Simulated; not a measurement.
# CH6AlClN at 4 levels of theory: results, times and hardware

CH6AlClN (SMILES [CH2][NH2+][AlH2-][Cl]) has 10 atoms, and is taken here as neutral and with spin multiplicity 2. A run at the CCSD(T)/def2-SVP level (94 basis functions) needed 14 s, on 2 threads of an Arm Neoverse V1. Every run below took under a minute.

Neighbour distances include: Al–Cl 2.16 Å, Al–N 2.11 Å, C–N 1.42 Å, Al–H 1.59 Å. Single points, run with an electronic-structure code. Settings: unrestricted. Hardware for each run: 2 threads of an Arm Neoverse V1.

| Method | Basis | Energy (hartree) | Correlation energy (hartree) | Dipole (D) | Wall time | Notes |
| --- | --- | --- | --- | --- | --- | --- |
| PBE0 | def2-TZVPD (217 functions) | −798.79829 | – | 4.85 | 10 s | also forces |
| MP2 | def2-TZVPP (230 functions) | −797.98079 | −0.64472 | – | 6.3 s | 12 frozen orbitals |
| CCSD(T) | def2-SVP (94 functions) | −797.55130 | −0.56495 | – | 14 s | 12 frozen orbitals |

No ratio to PBE0/def2-TZVPD is drawn for MP2/def2-TZVPP or CCSD(T)/def2-SVP, since the runs differ in settings.

Another geometry was used too. Neighbour distances include: Al–Cl 2.03 Å, Al–N 2.15 Å, C–N 1.40 Å, Al–H 1.55 to 1.56 Å. Single point, run with an electronic-structure code. Settings: def2-SVP (94 functions); unrestricted; no search from other starts. r²SCAN-D4 took 3.3 s on 2 threads of an Arm Neoverse V1. Result: energy −798.71296 hartree.

The CCSD(T)/def2-SVP run was launched with `dft run input.yaml --threads 2 --pin off --max-ram 4350MiB --events-out events.jsonl --progress --plain --runs-dir runs`.

Each time is the wall time of a single run on a host shared with other jobs, which makes it rough. The times of the program are those of a development build of December 2026. Unless noted, its times include a search for a lower state from other starts. The results hold for the settings shown, and need not be converged.
